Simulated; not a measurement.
# The cost of calculations on BSi2SbH6

BSi2SbH6 has 10 atoms, and is taken here as neutral and with spin multiplicity 3, which need not be its ground state. A run at the PBE0/def2-TZVPD level (233 basis functions) needed 20 s, on 2 threads of an Intel Xeon 6975P-C (Granite Rapids). Every run below took under a minute.

Neighbour distances include: Si–Sb 2.48 to 2.60 Å, B–Sb 2.50 Å, B–Si 1.98 to 2.21 Å, Si–H 1.49 to 1.77 Å. Single point, computed with an electronic-structure code. Settings: def2-TZVPD (233 functions); unrestricted; core potential. PBE0 took 20 s on 2 threads of an Intel Xeon 6975P-C (Granite Rapids). Result: energy −847.32580 hartree.

Another geometry was used too. Neighbour distances include: Si–Sb 2.47 to 2.58 Å, B–Sb 2.46 Å, B–Si 1.98 to 2.17 Å, Si–H 1.49 to 1.76 Å. Single point, computed with an electronic-structure code. Settings: def2-SVP (106 functions); unrestricted; no search from other starts; core potential. r²SCAN-D4 took 3.6 s on 2 threads of an Intel Xeon 6975P-C (Granite Rapids). Result: energy −847.38386 hartree.

The PBE0/def2-TZVPD run was launched with `dft run input.yaml --threads 2 --pin off --max-ram 4350MiB --events-out events.jsonl --progress --plain --runs-dir runs`.

Times are wall-clock times, each measured once on a host shared with other jobs, which makes it rough. The times of the program are those of a development build of December 2026. Unless noted, its times include a search for a lower state from other starts. Results belong to these settings; their convergence is not shown here.
